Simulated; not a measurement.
# The cost of calculations on In2SiNH2F

In2SiNH2F has 7 atoms, and is taken here as neutral and with spin multiplicity 1. A run at the r²SCAN-D4/def2-SVP level (108 basis functions) took 1.4 s, on 2 threads of an Intel Xeon 6975P-C (Granite Rapids). Every run below took under ten seconds.

Neighbour distances: In–Si 3.04 Å, In–F 2.41 to 2.46 Å, Si–N 1.62 Å, N–H 1.01 Å. No bond of normal length joins In2SiNHF and H, which come within 2.50 Å. Single points, run with an electronic-structure code. Each one ran with 2 threads of an Intel Xeon 6975P-C (Granite Rapids).

| Method | Basis | Energy (hartree) | HOMO–LUMO gap (eV) | Wall time | Notes |
| --- | --- | --- | --- | --- | --- |
| r²SCAN-D4 | def2-SVP (108 functions) | −825.41945 | 2.76 | 1.4 s | no search from other starts; core potential |
| HF | STO-3G (75 functions) | −11804.06426 | – | 1.4 s |  |

No cost ratio is given, since the runs differ in settings.

The r²SCAN-D4/def2-SVP run was launched with `dft run input.yaml --threads 2 --pin off --max-ram 4350MiB --events-out events.jsonl --progress --plain --runs-dir runs`.

Times are wall-clock times, each measured once on a shared host, where other jobs can slow it. The program was a development build of December 2026, and later builds may differ in speed. Unless noted, its times include a search for a lower state from other starts. Results belong to these settings; their convergence is not shown here.
